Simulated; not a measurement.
# The cost of calculations on Au9

Au9 has 9 atoms, and is taken here with a charge of +1 and with spin multiplicity 1. A run at the MP2/def2-SVP level (288 basis functions) took 50 s, on 4 threads of an Arm Neoverse N1, building on an earlier run. Every run below took under five minutes.

Neighbour distances: Au–Au 2.63 to 2.88 Å. Single points, run with an electronic-structure code. Settings: no search from other starts; core potential; started from an earlier run. Hardware for each run: 4 threads of an Arm Neoverse N1.
- PBE-D4 (def2-TZVP, 360 functions; also forces): 29 s; energy −1222.10893 hartree, HOMO–LUMO gap 0.81 eV
- B97M-V (def2-TZVP, 360 functions): 1.8 min; energy −1221.58860 hartree, HOMO–LUMO gap 0.88 eV
- r²SCAN-D4 (def2-TZVP, 360 functions): 61 s; energy −1222.24283 hartree, HOMO–LUMO gap 0.93 eV
- HF (def2-TZVP, 360 functions): 68 s; energy −1213.11800 hartree, HOMO–LUMO gap 5.28 eV
- PBE0-D4 (def2-TZVP, 360 functions): 65 s; energy −1221.66134 hartree, HOMO–LUMO gap 1.98 eV
- MP2 (def2-SVP, 288 functions; no frozen orbitals): 50 s; energy −1216.47393 hartree, correlation energy −3.41927 hartree

No ratio to PBE-D4/def2-TZVP is drawn for the higher levels, since the runs differ in settings.

The MP2/def2-SVP run was launched with `dft run in.yaml --threads 4 --pin off --events-out ev --progress --plain --max-ram 8704MiB`.

Times are wall-clock times, each measured once on a shared host, where other jobs can slow it. The program was a development build of December 2026, and later builds may differ in speed. Results belong to these settings; their convergence is not shown here.
